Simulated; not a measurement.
# What PBE and HSE06 cost for C52O

The system is a supercell of composition C52O. A run at the HSE06 level (53 atoms, 1×1×1 shifted k mesh) needed 37 s, on 8 threads of an Intel Xeon 6975P-C (Granite Rapids), building on an earlier run. Every run below took under a minute.

Cell: 53 atoms, edges of 7.577 Å, angles of 60°, 5.80 Å³ per atom. Single points with forces, computed with an electronic-structure code. Settings: no spin polarisation. Each run used 8 threads of an Intel Xeon 6975P-C (Granite Rapids).

| Method | Basis | k mesh | Gap (eV) | Largest force (eV/Å) | Wall time | Notes |
| --- | --- | --- | --- | --- | --- | --- |
| PBE | PAW (an earlier set), 420 eV | 2×2×2 shifted | 0.34 | 0.021 | 2.3 s | started from an earlier run; also populations and analysis of states |
| r²SCAN | PAW (an earlier set), 500 eV | 2×2×2 shifted | 0.33 | 0.213 | 5.8 s |  |
| HSE06 | PAW (an earlier set), 420 eV | 1×1×1 shifted | 0.58 | 2.463 | 37 s | started from an earlier run; also populations and analysis of states |

No ratio to PBE is drawn for r²SCAN or HSE06, since the runs differ in settings. At one k point in this cell, the results of HSE06 may be off.

The HSE06 run was launched with `dft run input.yaml --threads 8 --pin off --max-ram 18841MiB --backend cpu --events-out ev --progress --plain --runs-dir out`.

Times are wall-clock times, each measured once on a host shared with other jobs, which makes it rough. The times of the program are those of a development build of December 2026. Gaps lie between the cell's highest filled and lowest empty level on the k mesh. The 1×1×1 mesh is coarse, and a denser one would cost more. The results hold for the settings shown, and need not be converged.
